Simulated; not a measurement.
# CH6SSi2Te at 2 levels of theory: results, times and hardware

CH6SSi2Te (SMILES [SiH3][SiH]([TeH])C=S) has 11 atoms, and is taken here as neutral and with spin multiplicity 1. A geometry optimisation at the B3LYP/def2-SVP level (124 basis functions) took 2.7 min, on 2 threads of an Arm Neoverse V2. Every run below took under five minutes.

Neighbour distances at the start include: Si–Te 2.46 Å, Si–Si 2.17 Å, C–S 1.50 Å, Si–C 1.85 Å. Geometry optimisations, run with an electronic-structure code. Settings: def2-SVP (124 functions); core potential.
- B3LYP: 2.7 min on 2 threads of an Arm Neoverse V2; energy −1286.70123 hartree, dipole 0.83 D
- BHLYP-D4: 2.3 min on 2 threads of an Arm Neoverse V1; energy −1286.48419 hartree, dipole 0.92 D

No ratio is drawn from the two times, since the runs differ in hardware.

The B3LYP run was launched with `dft run input.yaml --threads 2 --pin off --max-ram 3072MiB --backend cpu --events-out ev --progress --plain --runs-dir out`.

Times are wall-clock times, each measured once on a shared host, where other jobs can slow it. The times of the program are those of a development build of December 2026. Unless noted, its times include a search for a lower state from other starts. The results hold for the settings shown, and need not be converged.
